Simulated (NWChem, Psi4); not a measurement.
GaH3S: results and run times by method

GaH3S has 5 atoms, and is taken here with a charge of +1 and with spin multiplicity 2. A run at the MP3/cc-pVTZ level (119 basis functions) finished in 63 s in Psi4, on 1 thread of an Intel Xeon 6975P-C (Granite Rapids).

Neighbour distances: Ga–S 2.20 Å, Ga–H 1.56 Å, S–H 1.34 Å. Single points, computed with Psi4 1.11. Settings: cc-pVTZ (119 functions); unrestricted.

Method  Energy (hartree)  Correlation energy (hartree)  Wall time  Hardware                                               Notes
B3LYP   −2324.62533       –                             68 s       1 thread, Intel Xeon Platinum 8488C (Sapphire Rapids)
PBE0    −2324.15944       –                             3.0 min    1 thread, Intel Xeon Platinum 8488C (Sapphire Rapids)  also forces
B2PLYP  −2324.03947       –                             42 s       1 thread, Intel Xeon 6975P-C (Granite Rapids)          14 frozen orbitals; density fitting for correlation
MP3     −2322.60905       −0.32757                      63 s       1 thread, Intel Xeon 6975P-C (Granite Rapids)          14 frozen orbitals

No ratio to B3LYP is drawn for B2PLYP or MP3, since the runs differ in hardware and settings.

The geometry is the same as above. Single point, computed with NWChem 7.3.0. Settings: def2-TZVPD (127 functions); unrestricted. BP86 result: energy −2324.81772 hartree.

The MP3/cc-pVTZ run was launched with:
    psi4 -i gah3s.dat -o gah3s.out -n 1

Times are wall-clock times, each measured once on a shared host, where other jobs can slow it. The results hold for the settings shown, and need not be converged.
